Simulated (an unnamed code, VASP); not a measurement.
# How long does r²SCAN take for LaCo5?

The system is a crystal of composition LaCo5. A relaxation at fixed volume at the r²SCAN level (6 atoms, 10×10×10 k mesh) needed 3.4 min in the unnamed code, on 4 threads of an Intel Xeon Platinum 8488C (Sapphire Rapids).

Starting cell: 6 atoms, space group P6/mmm, edges of 5.049, 5.049 and 3.958 Å, angles of 90°, 90° and 120°, 14.56 Å³ per atom. Relaxation at fixed volume, run with the unnamed code. Further output: populations. Settings: plane waves to 500 eV with PAW; a 10×10×10 k mesh; spin-polarised. r²SCAN took 3.4 min on 4 threads of an Intel Xeon Platinum 8488C (Sapphire Rapids). Result: no gap, net moment 7.92 μB.

Starting cell: 6 atoms, space group P6/mmm, edges of 5.109, 5.109 and 3.970 Å, angles of 90°, 90° and 120°, 14.96 Å³ per atom. Relaxation of cell and atoms, run with VASP 6.6.1. Further output: populations. Settings: plane waves to 600 eV with PAW (Co, La); a 7×7×8 k mesh; spin-polarised; PBEsol. Result: relaxed volume 13.74 Å³/atom, no gap, net moment 6.62 μB.

The r²SCAN run was launched with `dft run input.yaml --threads 4 --pin off --max-ram 10240MiB --backend cpu --events-out ev --progress --plain --runs-dir out`.

Times are wall-clock times, each measured once on a shared host, where other jobs can slow it. The unnamed code was a development build of December 2026, and later builds may differ in speed. With spin, its times can include a search for a lower state. Results belong to these settings; their convergence is not shown here.
